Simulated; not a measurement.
C2H2FIn at 3 levels of theory: results, times and hardware

C2H2FIn (SMILES FC=[CH][In]) has 6 atoms, and is taken here as neutral and with spin multiplicity 1. A run at the CCSD(T)/def2-TZVP level (155 basis functions) needed 2.2 min, on 1 thread of an Intel Xeon at 2.5 GHz (Skylake/Cascade Lake). Every run below took under five minutes.

Neighbour distances: In–C 2.31 Å, C–F 1.39 Å, C–C 1.34 Å, C–H 1.10 to 1.11 Å. Single points, computed with an electronic-structure code. Settings: core potential. Each one ran with 1 thread of an Intel Xeon at 2.5 GHz (Skylake/Cascade Lake).

Method   Basis                       Energy (hartree)  Correlation energy (hartree)  HOMO–LUMO gap (eV)  Dipole (D)  Wall time  Notes
PBE0     def2-TZVPD (188 functions)  −367.24455        –                             4.32                1.40        21 s       also forces
CCSD(T)  def2-TZVP (155 functions)   −366.45981        −0.86994                      –                   –           2.2 min    7 frozen orbitals

No ratio is drawn from the two times, since the runs differ in settings.

Another geometry was used too. Neighbour distances: In–C 2.32 Å, C–F 1.38 Å, C–C 1.32 Å, C–H 1.09 Å. Single point, run with an electronic-structure code. Settings: def2-SVP (78 functions); no search from other starts; core potential. r²SCAN-D4 took 3.9 s on 1 thread of an Intel Xeon at 2.5 GHz (Skylake/Cascade Lake). Result: energy −367.19380 hartree.

The CCSD(T)/def2-TZVP run was launched with:
    dft run input.yaml --threads 1 --pin off --max-ram 2610MiB --events-out events.jsonl --progress --plain --runs-dir runs

Each time is the wall time of a single run on a host shared with other jobs, which makes it rough. The program was a development build of December 2026, and later builds may differ in speed. Unless noted, its times include a search for a lower state from other starts. The results hold for the settings shown, and need not be converged.
